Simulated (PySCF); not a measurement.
# The cost of calculations on C4H7AlO2S

C4H7AlO2S (SMILES CSC1=C[O][AlH2-][O+]=C1) has 15 atoms, and is taken here as neutral and with spin multiplicity 1. An NMR calculation at the PBE0/pcSseg-1 level (185 basis functions) took 26 s in PySCF, on 1 thread of an Arm Neoverse V1. Every run below took under a minute.

Neighbour distances include: C–S 1.77 to 1.81 Å, Al–O 1.87 Å, C–O 1.26 Å, C–C 1.41 Å. NMR calculations, computed with PySCF 2.14.0 (with in-house routines). Settings: pcSseg-1 (185 functions); density fitting. Each run used 1 thread of an Arm Neoverse V1.

| Method | Mean C shielding (ppm) | Mean H shielding (ppm) | HOMO–LUMO gap (eV) | Wall time | Notes |
| --- | --- | --- | --- | --- | --- |
| KT2 | 57.1 | 26.62 | 2.66 | 38 s |  |
| PBE0 | 48.7 | 26.68 | 4.72 | 26 s | continuum solvent, dichloromethane |

No cost ratio is given, since the runs differ in settings.

Each time is the wall time of a single run on a shared host, where other jobs can slow it. The results hold for the settings shown, and need not be converged.
